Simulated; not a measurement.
C4H2F2Hf at 11 levels of theory: results, times and hardware

C4H2F2Hf (SMILES C#[C][Hf]([F])([F])[C]#C) has 9 atoms, and is taken here as neutral and with spin multiplicity 1. A run at the CCSD(T)/def2-TZVPP level (270 basis functions) finished in 4.5 min, on 8 threads of an Arm Neoverse V2. Every run below took under five minutes.

Neighbour distances: Hf–F 1.89 Å, Hf–C 2.17 Å, C–C 1.21 Å, C–H 1.07 Å. Single points, computed with an electronic-structure code. Settings: core potential. Each one ran with 8 threads of an Arm Neoverse V2.

Method        Basis                       Energy (hartree)  Correlation energy (hartree)  HOMO–LUMO gap (eV)  Dipole (D)  Wall time  Notes
LDA           def2-TZVPP (270 functions)  −398.74154        –                             4.16                –           0.95 s
revPBE-D4     def2-TZVPP (270 functions)  −401.51415        –                             4.26                –           1.6 s
B97M-V        def2-TZVPP (270 functions)  −401.50010        –                             4.63                –           7.5 s
r²SCAN-D4     def2-TZVPP (270 functions)  −401.40630        –                             4.64                1.78        3.8 s      also forces
CAM-B3LYP-D4  def2-TZVPP (270 functions)  −401.38875        –                             8.57                –           2.5 s
HSE06-D4      def2-TZVPP (270 functions)  −401.13906        –                             5.43                –           2.4 s
PBE0-D4       def2-TZVPP (270 functions)  −401.15705        –                             6.20                –           2.1 s
PBE-QIDH      def2-TZVPP (270 functions)  −401.02288        –                             –                   –           4.4 s      6 frozen orbitals
MP2           def2-QZVPP (483 functions)  −400.79025        −1.54010                      –                   –           13 s       6 frozen orbitals
RPA@PBE       def2-TZVPP (270 functions)  −401.27783        −2.13717                      –                   –           4.6 s      6 frozen orbitals
CCSD(T)       def2-TZVPP (270 functions)  −400.70971        −1.47525                      –                   –           4.5 min    6 frozen orbitals

At the same numerical settings on the same kind of machine, PBE-QIDH/def2-TZVPP took about 2.8 times as long as revPBE-D4/def2-TZVPP, RPA@PBE/def2-TZVPP about 2.9 times and CCSD(T)/def2-TZVPP about 170 times. No ratio to revPBE-D4/def2-TZVPP is drawn for r²SCAN-D4/def2-TZVPP or MP2/def2-QZVPP, since the runs differ in settings.

The CCSD(T)/def2-TZVPP run was launched with:
    dft run in.yaml --threads 8 --pin off --events-out ev --progress --plain --max-ram 18278MiB

Each time is the wall time of a single run on a host shared with other jobs, which makes it rough. The program was a development build of December 2026, and later builds may differ in speed. Unless noted, its times include a search for a lower state from other starts. Results belong to these settings; their convergence is not shown here.
